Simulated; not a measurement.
# Timings for CH9NOSi2: BLYP, CCSD(T) and more

CH9NOSi2 (SMILES NC[SiH2][SiH2]O) has 14 atoms, and is taken here as neutral and with spin multiplicity 1. A run at the CCSD(T)/def2-TZVPP level (303 basis functions) took 2.9 min, on 4 threads of an Intel Xeon 6975P-C (Granite Rapids). Every run below took under five minutes.

Neighbour distances include: Si–Si 2.34 Å, Si–O 1.66 Å, Si–C 1.89 Å, C–N 1.46 Å. Single points, run with an electronic-structure code. Each run used 4 threads of an Intel Xeon 6975P-C (Granite Rapids).

| Method | Basis | Energy (hartree) | Correlation energy (hartree) | HOMO–LUMO gap (eV) | Dipole (D) | Wall time | Notes |
| --- | --- | --- | --- | --- | --- | --- | --- |
| BLYP-D4 | def2-TZVPP (303 functions) | −752.55693 | – | 4.31 | – | 1.6 s |  |
| revPBE-D4 | def2-TZVPP (303 functions) | −752.45757 | – | 4.35 | – | 1.6 s |  |
| B97M-V | def2-TZVPP (303 functions) | −752.42503 | – | 4.91 | – | 5.5 s |  |
| r²SCAN-D4 | def2-TZVPP (303 functions) | −752.45961 | – | 4.96 | 1.84 | 3.1 s | also forces |
| HSE06-D4 | def2-TZVPP (303 functions) | −752.15129 | – | 5.83 | – | 2.7 s |  |
| PBE0-D4 | def2-TZVPP (303 functions) | −752.17435 | – | 6.60 | – | 2.4 s |  |
| r²SCAN0-D4 | def2-TZVPP (303 functions) | −752.43235 | – | 7.04 | – | 3.4 s |  |
| PBE-QIDH | def2-TZVPP (303 functions) | −751.97372 | – | – | – | 4.3 s | 13 frozen orbitals |
| MP2 | def2-QZVPP (581 functions) | −751.38871 | −0.94723 | – | – | 25 s | 13 frozen orbitals |
| RPA@PBE | def2-TZVPP (303 functions) | −751.84944 | −1.49970 | – | – | 4.2 s | 13 frozen orbitals |
| CCSD(T) | def2-TZVPP (303 functions) | −751.38874 | −0.97394 | – | – | 2.9 min | 13 frozen orbitals |

At the same numerical settings on the same kind of machine, PBE-QIDH/def2-TZVPP took about 2.8 times as long as BLYP-D4/def2-TZVPP, RPA@PBE/def2-TZVPP about 2.7 times and CCSD(T)/def2-TZVPP about 110 times. No ratio to BLYP-D4/def2-TZVPP is drawn for r²SCAN-D4/def2-TZVPP or MP2/def2-QZVPP, since the runs differ in settings.

The CCSD(T)/def2-TZVPP run was launched with `dft run in.yaml --threads 4 --pin off --events-out ev --progress --plain --max-ram 10444MiB`.

Each time is the wall time of a single run on a host shared with other jobs, which makes it rough. The program was a development build of December 2026, and later builds may differ in speed. Unless noted, its times include a search for a lower state from other starts. The results hold for the settings shown, and need not be converged.
